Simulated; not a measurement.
# What PBE and CCSD(T) cost for C4H10BClO2

C4H10BClO2 has 18 atoms, and is taken here as neutral and with spin multiplicity 1. A run at the CCSD(T)/def2-TZVPP level took 16 s, on one NVIDIA H100 GPU and 4 threads of an AMD EPYC 7R13 (Zen 3). Every run below took under a minute.

Neighbour distances include: B–Cl 1.78 Å, C–O 1.41 to 1.42 Å, B–O 1.34 to 1.35 Å, C–C 1.51 Å. Single points, computed with an electronic-structure code. Settings: def2-TZVPP.

| Method | Energy (hartree) | Dipole (D) | Wall time | Hardware | Notes |
| --- | --- | --- | --- | --- | --- |
| LDA | −789.90348 | 2.43 | 2.9 s | 8 threads, Intel Xeon Platinum 8375C (Ice Lake) | also forces |
| PBE-D4 | −793.63281 | 2.37 | 3.7 s | 8 threads, Intel Xeon Platinum 8375C (Ice Lake) | also forces |
| B97M-V | −794.08674 | 2.34 | 11 s | 8 threads, Intel Xeon Platinum 8375C (Ice Lake) | also forces |
| r²SCAN-D4 | −794.01814 | 2.44 | 5.5 s | 8 threads, Intel Xeon Platinum 8375C (Ice Lake) | also forces |
| B3LYP-D4 | −794.28386 | 2.42 | 6.9 s | 8 threads, Intel Xeon Platinum 8375C (Ice Lake) | also forces |
| PBE0-D4 | −793.70290 | 2.43 | 7.3 s | 8 threads, Intel Xeon Platinum 8375C (Ice Lake) | also forces |
| ωB97M-V | −794.06925 | 2.43 | 12 s | 8 threads, Intel Xeon Platinum 8375C (Ice Lake) | also forces |
| B2PLYP | −793.83088 | – | 8.0 s | 8 threads, Intel Xeon Platinum 8375C (Ice Lake) |  |
| MP2 | −792.94803 | – | 7.2 s | 8 threads, Intel Xeon Platinum 8375C (Ice Lake) |  |
| CCSD(T) | −793.07425 | – | 16 s | 1 × NVIDIA H100 + 4 threads, AMD EPYC 7R13 (Zen 3) |  |

On like hardware and at like settings, r²SCAN-D4 took about 1.5 times as long as PBE-D4, and ωB97M-V about 3.2 times. No ratio to PBE-D4 is drawn for B2PLYP, MP2 or CCSD(T), since the runs differ in hardware or settings.

The MP2 run was launched with `dft run input.yaml --threads 8 --pin off --max-ram 18432MiB --backend cpu --events-out ev --progress --plain --runs-dir out`.

Each time is the wall time of a single run on a host shared with other jobs, which makes it rough. Other jobs may have used the GPU too. The times of the program are those of a development build of December 2026. Unless noted, its times include a search for a lower state from other starts. Results belong to these settings; their convergence is not shown here.
